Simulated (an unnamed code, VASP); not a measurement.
# What HSE06 cost for Ba4Zr3SnO12

The system is a periodic cell of composition Ba4Zr3SnO12. A run at the HSE06 level (40 atoms, 1×1×1 k mesh) finished in 3.6 min in VASP, on one NVIDIA H100 GPU and 1 MPI rank on an AMD EPYC 7R13 (Zen 3).

Cell: 40 atoms, edges of 8.326 Å, angles of 90°, 14.43 Å³ per atom. Single points with forces and stress, computed with VASP 6.6.1. Settings: a 1×1×1 k mesh; no spin polarisation.
- r²SCAN (plane waves to 660 eV with PAW (Ba_sv, O, Sn_d, Zr_sv)): 8.6 min with 1 MPI rank on an AMD EPYC (Zen 5); gap 3.91 eV, pressure 4.5 GPa, largest force 0.407 eV/Å
- HSE06 (plane waves to 520 eV with PAW (Ba_sv, O, Sn_d, Zr_sv); PRECFOCK = Fast; also fields on a grid): 3.6 min on one NVIDIA H100 GPU and 1 MPI rank on an AMD EPYC 7R13 (Zen 3); gap 4.96 eV, pressure 2.7 GPa, largest force 0.345 eV/Å

No ratio is drawn from the two times, since the runs differ in hardware and settings. The times of r²SCAN and HSE06 include a first step with PBE, which took 2.5 min and 45 s. A busy host probably lengthened the run of HSE06.

Starting cell: 40 atoms, edges of 8.340 Å, angles of 90°, 14.50 Å³ per atom. Relaxation of the atoms and part of the cell, computed with the unnamed code. Further output: populations. Settings: plane waves to 420 eV with PAW; a 1×1×1 shifted k mesh; no spin polarisation; symmetry off; PBEsol. Result: relaxed volume 14.43 Å³/atom, gap 4.22 eV.

Each step of the HSE06 run was launched with `mpirun -np 1 vasp_gam > vasp.out`.

Each time is the wall time of a single run on a shared host, where other jobs can slow it. Other jobs may have used the GPU too. Gaps are read on the k mesh, which can miss the band edges. The 1×1×1 mesh is coarse, and a denser one would cost more. The results hold for the settings shown, and need not be converged.
